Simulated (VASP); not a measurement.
# How long does r²SCAN take for Ba3B2O6?

The system is a periodic cell of composition Ba3B2O6. A run at the r²SCAN level (22 atoms, 3×3×3 k mesh) finished in 13 min in VASP, with 1 MPI rank on an Intel Xeon Platinum 8375C (Ice Lake).

Cell: 22 atoms, space group R-3c, edges of 7.134 Å, angles of 84.3°, 16.27 Å³ per atom. Single points with forces, stress and field gradients, run with VASP 6.6.1. Settings: a 3×3×3 k mesh.

| Method | Basis | Gap (eV) | Pressure (GPa) | Largest force (eV/Å) | Wall time | Hardware | Notes |
| --- | --- | --- | --- | --- | --- | --- | --- |
| PBE+SOC | PAW (B, Ba_sv, O), 520 eV | – | 2.2 | 0.317 | 2.5 min | 1 × NVIDIA H100 + 1 MPI rank, AMD EPYC 7R13 (Zen 3) | noncollinear spin; also populations |
| r²SCAN | PAW (B, Ba_sv, O), 580 eV | 4.80 | 0.0 | 0.017 | 13 min | 1 MPI rank, Intel Xeon Platinum 8375C (Ice Lake) | no spin polarisation |

No cost ratio is given, since the runs differ in hardware and settings. The time of r²SCAN includes a first step with PBE, which took 3.8 min.

Each step of the r²SCAN run was launched with `mpirun -np 1 vasp_std > vasp.out`.

Times are wall-clock times, each measured once on a shared host, where other jobs can slow it. Other jobs may have used the GPU too. Gaps are read on the k mesh, which can miss the band edges. The results hold for the settings shown, and need not be converged.
